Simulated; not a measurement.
# Timings for P3: PBE, CCSD(T) and more

P3 has 3 atoms, and is taken here with a charge of −1 and with spin multiplicity 3, which need not be its ground state. A run at the CCSD(T)/def2-TZVPPD level (144 basis functions) took 8.0 s, on 4 threads of an Arm Neoverse V2, building on an earlier run. Every run below took under a minute.

Neighbour distances: P–P 2.06 Å. Single points, computed with an electronic-structure code. Settings: unrestricted; no search from other starts. Each one ran with 4 threads of an Arm Neoverse V2.

| Method | Basis | Energy (hartree) | Correlation energy (hartree) | Wall time | Notes |
| --- | --- | --- | --- | --- | --- |
| PBE-D4 | def2-TZVPD (129 functions) | −1023.63841 | – | 1.2 s | started from an earlier run |
| r²SCAN-D4 | def2-TZVPD (129 functions) | −1024.02314 | – | 2.9 s | started from an earlier run |
| HF | STO-3G (27 functions) | −1010.46275 | – | 0.15 s |  |
| HSE06-D4 | def2-TZVPD (129 functions) | −1023.69106 | – | 1.8 s | started from an earlier run |
| r²SCAN0-D4 | def2-TZVPD (129 functions) | −1024.00272 | – | 7.0 s | started from an earlier run |
| ωB97M-V | def2-TZVPD (129 functions) | −1024.02365 | – | 13 s | started from an earlier run |
| B2PLYP | def2-TZVPD (129 functions) | −1023.72068 | – | 2.9 s | 15 frozen orbitals; started from an earlier run |
| MP2 | def2-TZVPD (129 functions) | −1022.62524 | −0.38406 | 1.6 s | 15 frozen orbitals; started from an earlier run |
| RPA@PBE | def2-TZVPD (129 functions) | −1022.89994 | −0.71187 | 1.5 s | 15 frozen orbitals; started from an earlier run |
| CCSD(T) | def2-TZVPPD (144 functions) | −1022.71027 | −0.46891 | 8.0 s | 15 frozen orbitals; started from an earlier run |

No ratio to PBE-D4/def2-TZVPD is drawn for the higher levels, because of different settings or a start from an earlier run. The highest filled level lies above zero in at least one run, where the extra charge is then held only by the finite basis. ⟨S²⟩ of the unrestricted determinant reaches 2.70, against 2.00 for a pure spin state. The T1 diagnostic reaches 0.062, so coupled cluster is less dependable here than usual.

The CCSD(T)/def2-TZVPPD run was launched with `dft run in.yaml --threads 4 --pin off --events-out ev --progress --plain --max-ram 3916MiB`.

Each time is the wall time of a single run on a shared host, where other jobs can slow it. The program was a development build of December 2026, and later builds may differ in speed. The results hold for the settings shown, and need not be converged.
